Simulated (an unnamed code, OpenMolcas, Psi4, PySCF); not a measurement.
# Timings for CH5OSi: PBE, CCSD(T) and more

CH5OSi has 8 atoms, and is taken here with a charge of −1 and with spin multiplicity 1. A run at the CCSD(T)/def2-TZVPPD level (210 basis functions) needed 62 s in the unnamed code, on 2 threads of an Arm Neoverse V2.

Neighbour distances: Si–O 1.76 Å, C–O 1.38 Å, Si–H 1.54 to 1.56 Å, C–H 1.10 to 1.11 Å. Single points, run with the unnamed code. Settings: def2-TZVPPD (210 functions). Each run used 2 threads of an Arm Neoverse V2.

| Method | Energy (hartree) | Correlation energy (hartree) | HOMO–LUMO gap (eV) | Wall time | Notes |
| --- | --- | --- | --- | --- | --- |
| PBE-D4 | −405.61244 | – | – | 2.1 s |  |
| r²SCAN-D4 | −405.80418 | – | – | 4.6 s |  |
| B3LYP-D4 | −405.93642 | – | – | 3.6 s |  |
| PBE0-D4 | −405.64409 | – | 3.61 | 3.1 s |  |
| ωB97M-V | −405.82183 | – | – | 11 s |  |
| CCSD(T) | −405.23244 | −0.61744 | – | 62 s | 7 frozen orbitals |

On like hardware and at like settings, r²SCAN-D4 took about 2.1 times as long as PBE-D4, ωB97M-V about 5.1 times and CCSD(T) about 29 times. The highest filled level lies above zero in at least one run, where the extra charge is then held only by the finite basis.

Another geometry was used too. Neighbour distances: Si–O 1.75 Å, C–O 1.34 Å, Si–H 1.50 to 1.53 Å, C–H 1.10 to 1.11 Å. Single points, computed with OpenMolcas 26.06. Each run used 1 thread of an Intel Xeon 6975P-C (Granite Rapids).

| Method | Basis | Energy (hartree) | Correlation energy (hartree) | HOMO–LUMO gap (eV) | Notes |
| --- | --- | --- | --- | --- | --- |
| HF | def2-SVP (71 functions) | −404.36105 | – | 10.50 | also forces |
| PBE0 | def2-SVP (71 functions) | −405.38417 | – | 5.22 | also forces |
| B2PLYP | def2-TZVP (129 functions) | −405.66814 | – | – | 7 frozen orbitals |
| CCSD(T) | def2-SVP (71 functions) | −404.85002 | −0.48897 | – | 7 frozen orbitals |

The highest filled level lies above zero in at least one run, where the extra charge is then held only by the finite basis.

The geometry is the same as just above. Single points, run with Psi4 1.11. Settings: aug-cc-pVDZ (118 functions).

| Method | Energy (hartree) | Correlation energy (hartree) | HOMO–LUMO gap (eV) | Notes |
| --- | --- | --- | --- | --- |
| CAM-B3LYP | −405.79909 | – | 4.14 | also forces |
| DSD-PBEP86 | −405.33004 | – | – | 7 frozen orbitals; density fitting for correlation |
| MP3 | −405.06825 | −0.50334 | – | 7 frozen orbitals |

No ratio to CAM-B3LYP is drawn for DSD-PBEP86 or MP3, since the runs differ in hardware and settings.

Another geometry was used too. Neighbour distances: Si–O 1.72 Å, C–O 1.36 Å, Si–H 1.53 Å, C–H 1.11 Å. NMR calculations with field gradients, computed with PySCF 2.14.0 (with in-house routines). Settings: density fitting. Each one ran with 1 thread of an AMD EPYC 9R45 (Zen 5).

| Method | Basis | Mean C shielding (ppm) | Mean H shielding (ppm) | HOMO–LUMO gap (eV) | Notes |
| --- | --- | --- | --- | --- | --- |
| PBE | cc-pVTZ (164 functions) | 116.5 | 26.92 | 3.18 | also a triplet excitation |
| PBE0 | pcSseg-1 (83 functions) | 118.6 | 27.39 | 5.13 |  |

The CCSD(T)/def2-TZVPPD run was launched with `dft run in.yaml --threads 2 --pin off --events-out ev --progress --plain --max-ram 4352MiB`.

Times are wall-clock times, each measured once on a shared host, where other jobs can slow it. The times of the unnamed code are those of a development build of December 2026. Unless noted, its times include a search for a lower state from other starts. Results belong to these settings; their convergence is not shown here.
